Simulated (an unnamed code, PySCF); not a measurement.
The cost of calculations on CCl3NOSi

CCl3NOSi (SMILES O=C=N[Si](Cl)(Cl)Cl) has 7 atoms, and is taken here as neutral and with spin multiplicity 1. A run at the CCSD(T)/def2-TZVPP level (261 basis functions) finished in 60 s in the unnamed code, on 4 threads of an Intel Xeon 6975P-C (Granite Rapids).

Neighbour distances: Si–Cl 2.02 Å, Si–N 1.68 Å, C–O 1.16 Å, C–N 1.20 Å. Single points, computed with the unnamed code. Hardware for each run: 4 threads of an Intel Xeon 6975P-C (Granite Rapids).

Method     Basis                       Energy (hartree)  Correlation energy (hartree)  HOMO–LUMO gap (eV)  Dipole (D)  Wall time  Notes
LDA        def2-TZVPP (261 functions)  −1831.60747       –                             6.44                –           0.95 s
revPBE-D4  def2-TZVPP (261 functions)  −1838.17451       –                             6.58                –           1.4 s
B97M-V     def2-TZVPP (261 functions)  −1838.05653       –                             7.40                –           3.8 s
r²SCAN-D4  def2-TZVPP (261 functions)  −1838.31947       –                             7.22                0.42        2.8 s      also forces
HSE06-D4   def2-TZVPP (261 functions)  −1837.72484       –                             8.19                –           3.1 s
PBE0-D4    def2-TZVPP (261 functions)  −1837.76207       –                             8.98                –           2.5 s
ωB97X-V    def2-TZVPP (261 functions)  −1838.20445       –                             13.64               –           4.8 s
B2PLYP     def2-TZVPP (261 functions)  −1837.89109       –                             –                   –           3.7 s      23 frozen orbitals
MP2        def2-QZVPP (451 functions)  −1836.35145       −1.34241                      –                   –           13 s       23 frozen orbitals
RPA@PBE    def2-TZVPP (261 functions)  −1836.79420       −1.92635                      –                   –           3.1 s      23 frozen orbitals
CCSD(T)    def2-TZVPP (261 functions)  −1836.28505       −1.33023                      –                   –           60 s       23 frozen orbitals

With matching settings and hardware, B2PLYP/def2-TZVPP took about 2.7 times as long as revPBE-D4/def2-TZVPP, RPA@PBE/def2-TZVPP about 2.3 times and CCSD(T)/def2-TZVPP about 44 times. No ratio to revPBE-D4/def2-TZVPP is drawn for r²SCAN-D4/def2-TZVPP or MP2/def2-QZVPP, since the runs differ in settings.

Another geometry was used too. Neighbour distances: Si–Cl 2.04 Å, Si–N 1.69 Å, C–O 1.16 Å, C–N 1.20 Å. NMR calculations, computed with PySCF 2.14.0 (with in-house routines). Settings: pcSseg-1 (147 functions); density fitting. Hardware for each run: 1 thread of an AMD EPYC.

Method  Mean C shielding (ppm)  HOMO–LUMO gap (eV)  Notes
KT2     69.4                    6.50
PBE0    60.8                    9.09                also field gradients and fields on a grid

The CCSD(T)/def2-TZVPP run was launched with:
    dft run in.yaml --threads 4 --pin off --events-out ev --progress --plain --max-ram 10444MiB

Each time is the wall time of a single run on a shared host, where other jobs can slow it. The unnamed code was a development build of December 2026, and later builds may differ in speed. Unless noted, its times include a search for a lower state from other starts. The results hold for the settings shown, and need not be converged.
